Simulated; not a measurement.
# BNHSF at 3 levels of theory: results, times and hardware

BNHSF (SMILES FB1NS1) has 5 atoms, and is taken here as neutral and with spin multiplicity 1. A run at the CCSD(T)/def2-TZVPP level (149 basis functions) needed 29 s, on 1 thread of an Arm Neoverse V2. Every run below took under a minute.

Neighbour distances include: N–S 1.89 Å, B–S 1.77 Å, B–F 1.30 Å, B–N 1.40 Å. Single points, computed with an electronic-structure code. Each run used 1 thread of an Arm Neoverse V2.

| Method | Basis | Energy (hartree) | Correlation energy (hartree) | HOMO–LUMO gap (eV) | Dipole (D) | Wall time | Notes |
| --- | --- | --- | --- | --- | --- | --- | --- |
| PBE0 | def2-TZVPD (169 functions) | −578.04207 | – | 5.24 | 1.32 | 4.5 s | also forces |
| CCSD(T) | def2-TZVPP (149 functions) | −577.57783 | −0.76554 | – | – | 29 s | 8 frozen orbitals |

No cost ratio is given, since the runs differ in settings.

Another geometry was used too. Neighbour distances include: N–S 1.84 Å, B–S 1.76 Å, B–F 1.30 Å, B–N 1.39 Å. Single point, run with an electronic-structure code. Settings: def2-SVP (65 functions); no search from other starts. r²SCAN-D4 took 1.3 s on 1 thread of an Arm Neoverse V2. Result: energy −577.90158 hartree.

The CCSD(T)/def2-TZVPP run was launched with `dft run input.yaml --threads 1 --pin off --max-ram 2610MiB --events-out events.jsonl --progress --plain --runs-dir runs`.

Times are wall-clock times, each measured once on a shared host, where other jobs can slow it. The times of the program are those of a development build of December 2026. Unless noted, its times include a search for a lower state from other starts. The results hold for the settings shown, and need not be converged.
